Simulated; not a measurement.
# The cost of calculations on C2H7MoNO2

C2H7MoNO2 (SMILES C[N]=[Mo]([CH3])(=[O])[OH]) has 13 atoms, and is taken here as neutral and with spin multiplicity 1. A run at the CCSD(T)/def2-SVP level (136 basis functions) needed 36 s, on 4 threads of an Arm Neoverse V2.

Neighbour distances include: Mo–O 1.68 to 1.88 Å, Mo–N 1.72 Å, Mo–C 2.11 Å, C–N 1.42 Å. Single points, computed with an electronic-structure code. Settings: core potential. Hardware for each run: 4 threads of an Arm Neoverse V2.

| Method | Basis | Energy (hartree) | Correlation energy (hartree) | HOMO–LUMO gap (eV) | Dipole (D) | Wall time | Notes |
| --- | --- | --- | --- | --- | --- | --- | --- |
| BLYP-D4 | def2-TZVPP (309 functions) | −354.01813 | – | 3.77 | – | 3.3 s |  |
| revPBE-D4 | def2-TZVPP (309 functions) | −354.09513 | – | 3.81 | – | 3.0 s |  |
| B97M-V | def2-TZVPP (309 functions) | −354.02675 | – | 4.23 | – | 16 s |  |
| r²SCAN-D4 | def2-TZVPP (309 functions) | −353.97385 | – | 4.12 | 3.11 | 7.5 s | also forces |
| HSE06-D4 | def2-TZVPP (309 functions) | −353.72275 | – | 5.14 | – | 5.0 s |  |
| PBE0-D4 | def2-TZVPP (309 functions) | −353.73777 | – | 5.92 | – | 4.7 s |  |
| ωB97X-V | def2-TZVPP (309 functions) | −353.91901 | – | 10.39 | – | 12 s |  |
| PBE-QIDH | def2-TZVPP (309 functions) | −353.63196 | – | – | – | 11 s | 5 frozen orbitals |
| MP2 | def2-TZVPP (309 functions) | −353.33003 | −1.67043 | – | – | 7.0 s | 5 frozen orbitals |
| RPA@PBE | def2-TZVPP (309 functions) | −354.00630 | −2.43898 | – | – | 12 s | 5 frozen orbitals |
| CCSD(T) | def2-SVP (136 functions) | −352.60894 | −1.32748 | – | – | 36 s | 5 frozen orbitals |

On like hardware and at like settings, PBE-QIDH/def2-TZVPP took about 3.2 times as long as BLYP-D4/def2-TZVPP, MP2/def2-TZVPP about 2.2 times and RPA@PBE/def2-TZVPP about 3.5 times. No ratio to BLYP-D4/def2-TZVPP is drawn for r²SCAN-D4/def2-TZVPP or CCSD(T)/def2-SVP, since the runs differ in settings.

The CCSD(T)/def2-SVP run was launched with `dft run in.yaml --threads 4 --pin off --events-out ev --progress --plain --max-ram 11315MiB`.

Times are wall-clock times, each measured once on a host shared with other jobs, which makes it rough. The times of the program are those of a development build of December 2026. Unless noted, its times include a search for a lower state from other starts. Results belong to these settings; their convergence is not shown here.
